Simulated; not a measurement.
# AlH4SO: results and run times by method

AlH4SO has 7 atoms, and is taken here with a charge of +1 and with spin multiplicity 1. A run at the CCSD(T)/def2-TZVPP level (171 basis functions) finished in 13 s, on 2 threads of an Intel Xeon Platinum 8488C (Sapphire Rapids).

Neighbour distances include: Al–S 2.13 Å, Al–O 1.88 Å, S–H 1.35 Å, Al–H 1.55 Å. Single points, run with an electronic-structure code. Settings: def2-TZVPP (171 functions). Each one ran with 2 threads of an Intel Xeon Platinum 8488C (Sapphire Rapids).

| Method | Energy (hartree) | Correlation energy (hartree) | HOMO–LUMO gap (eV) | Wall time | Notes |
| --- | --- | --- | --- | --- | --- |
| PBE-D4 | −717.72256 | – | – | 1.1 s |  |
| r²SCAN-D4 | −718.02283 | – | – | 1.9 s |  |
| B3LYP-D4 | −718.16364 | – | – | 1.4 s |  |
| PBE0-D4 | −717.78104 | – | 6.80 | 1.4 s |  |
| ωB97M-V | −718.04618 | – | – | 3.7 s |  |
| CCSD(T) | −717.07911 | −0.54544 | – | 13 s | 11 frozen orbitals |

At the same numerical settings on the same kind of machine, r²SCAN-D4 took about 1.8 times as long as PBE-D4, ωB97M-V about 3.5 times and CCSD(T) about 12 times.

The CCSD(T) run was launched with `dft run in.yaml --threads 2 --pin off --events-out ev --progress --plain --max-ram 4352MiB`.

Times are wall-clock times, each measured once on a host shared with other jobs, which makes it rough. The program was a development build of December 2026, and later builds may differ in speed. Unless noted, its times include a search for a lower state from other starts. Results belong to these settings; their convergence is not shown here.
